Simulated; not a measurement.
What LDA and CCSD(T) cost for C2H3FO2

C2H3FO2 (SMILES OC(O)=CF) has 8 atoms, and is taken here as neutral and with spin multiplicity 1. A run at the CCSD(T)/def2-TZVPP level (197 basis functions) needed 53 s, on 2 threads of an Intel Xeon Platinum 8581C (Emerald Rapids). Every run below took under a minute.

Neighbour distances include: C–F 1.36 Å, C–O 1.34 to 1.35 Å, C–C 1.33 Å, O–H 0.96 Å. Single points, run with an electronic-structure code. Each one ran with 2 threads of an Intel Xeon Platinum 8581C (Emerald Rapids).

Method     Basis                       Energy (hartree)  Correlation energy (hartree)  HOMO–LUMO gap (eV)  Dipole (D)  Wall time  Notes
LDA        def2-TZVPP (197 functions)  −326.01125        –                             5.06                –           0.70 s
revPBE-D4  def2-TZVPP (197 functions)  −328.32955        –                             4.99                –           1.1 s
B97M-V     def2-TZVPP (197 functions)  −328.33299        –                             5.59                –           4.0 s
r²SCAN-D4  def2-TZVPP (197 functions)  −328.25803        –                             5.88                1.42        2.4 s      also forces
HSE06-D4   def2-TZVPP (197 functions)  −328.05944        –                             6.46                –           1.7 s
LC-ωPBE    def2-TZVPP (197 functions)  −328.22126        –                             12.16               –           1.4 s
PBE0-D4    def2-TZVPP (197 functions)  −328.07434        –                             7.24                –           1.6 s
PBE-QIDH   def2-TZVPP (197 functions)  −328.02114        –                             –                   –           3.1 s      5 frozen orbitals
MP2        def2-QZVPP (375 functions)  −327.88602        −1.12038                      –                   –           12 s       5 frozen orbitals
RPA@PBE    def2-TZVPP (197 functions)  −328.27587        −1.58376                      –                   –           3.1 s      5 frozen orbitals
CCSD(T)    def2-TZVPP (197 functions)  −327.84098        −1.09025                      –                   –           53 s       5 frozen orbitals

On like hardware and at like settings, PBE-QIDH/def2-TZVPP took about 2.7 times as long as revPBE-D4/def2-TZVPP, RPA@PBE/def2-TZVPP about 2.7 times and CCSD(T)/def2-TZVPP about 46 times. No ratio to revPBE-D4/def2-TZVPP is drawn for r²SCAN-D4/def2-TZVPP or MP2/def2-QZVPP, since the runs differ in settings.

The CCSD(T)/def2-TZVPP run was launched with:
    dft run in.yaml --threads 2 --pin off --events-out ev --progress --plain --max-ram 4352MiB

Each time is the wall time of a single run on a host shared with other jobs, which makes it rough. The times of the program are those of a development build of December 2026. Unless noted, its times include a search for a lower state from other starts. The results hold for the settings shown, and need not be converged.
